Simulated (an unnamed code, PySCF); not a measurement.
C5H7N3S: results and run times by method

C5H7N3S (SMILES CSc1cc(C)nnn1) has 16 atoms, and is taken here as neutral and with spin multiplicity 1. An NMR calculation at the PBE0/pcSseg-1 level (195 basis functions) needed 25 s in PySCF, on 1 thread of an Arm Neoverse V2.

Neighbour distances include: C–S 1.74 to 1.81 Å, N–N 1.28 to 1.29 Å, C–N 1.34 Å, C–C 1.39 to 1.49 Å. NMR calculations with field gradients, run with PySCF 2.14.0 (with in-house routines). Settings: density fitting.

Method  Basis                     Mean C shielding (ppm)  Mean H shielding (ppm)  HOMO–LUMO gap (eV)  Wall time  Hardware                   Notes
B97-D   pcSseg-0 (99 functions)   90.8                    29.61                   2.51                13 s       1 thread, Arm Neoverse V1  continuum solvent, water; also a triplet excitation
PBE0    pcSseg-1 (195 functions)  88.6                    28.28                   5.22                25 s       1 thread, Arm Neoverse V2

No ratio is drawn from the two times, since the runs differ in hardware and settings.

Neighbour distances include: C–S 1.74 to 1.81 Å, N–N 1.28 to 1.29 Å, C–N 1.34 Å, C–C 1.39 to 1.49 Å. Single point, computed with the unnamed code. Settings: def2-SVP (165 functions); no search from other starts. r²SCAN-D4 result: energy −756.50939 hartree.

The r²SCAN-D4/def2-SVP run was launched with:
    dft run input.yaml --threads 4 --pin off --max-ram 7830MiB --events-out events.jsonl --progress --plain --runs-dir runs

Times are wall-clock times, each measured once on a shared host, where other jobs can slow it. The unnamed code was a development build of December 2026. Results belong to these settings; their convergence is not shown here.
